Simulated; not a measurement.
# AlSiH4S: results and run times by method

AlSiH4S (SMILES [AlH2][S][SiH2+]) has 7 atoms, and is taken here with a charge of +1 and with spin multiplicity 1. A run at the CCSD(T)/def2-TZVPP level (182 basis functions) finished in 30 s, on 2 threads of an Intel Xeon Platinum 8259CL (Cascade Lake). Every run below took under a minute.

Neighbour distances: Si–S 2.00 Å, Al–S 2.32 Å, Si–H 1.47 Å, Al–H 1.56 to 1.57 Å. Single points, computed with an electronic-structure code. Settings: def2-TZVPP (182 functions). Each one ran with 2 threads of an Intel Xeon Platinum 8259CL (Cascade Lake).

| Method | Energy (hartree) | Correlation energy (hartree) | HOMO–LUMO gap (eV) | Wall time | Notes |
| --- | --- | --- | --- | --- | --- |
| PBE-D4 | −931.83143 | – | – | 3.0 s |  |
| r²SCAN-D4 | −932.20864 | – | – | 6.0 s |  |
| B3LYP-D4 | −932.36667 | – | – | 4.6 s |  |
| PBE0-D4 | −931.91634 | – | 5.33 | 4.9 s |  |
| ωB97M-V | −932.22480 | – | – | 13 s |  |
| CCSD(T) | −930.93295 | −0.41341 | – | 30 s | 15 frozen orbitals |

On like hardware and at like settings, r²SCAN-D4 took about 2.0 times as long as PBE-D4, ωB97M-V about 4.2 times and CCSD(T) about 9.8 times.

The CCSD(T) run was launched with `dft run in.yaml --threads 2 --pin off --events-out ev --progress --plain --max-ram 4352MiB`.

Times are wall-clock times, each measured once on a shared host, where other jobs can slow it. The program was a development build of December 2026, and later builds may differ in speed. Unless noted, its times include a search for a lower state from other starts. Results belong to these settings; their convergence is not shown here.
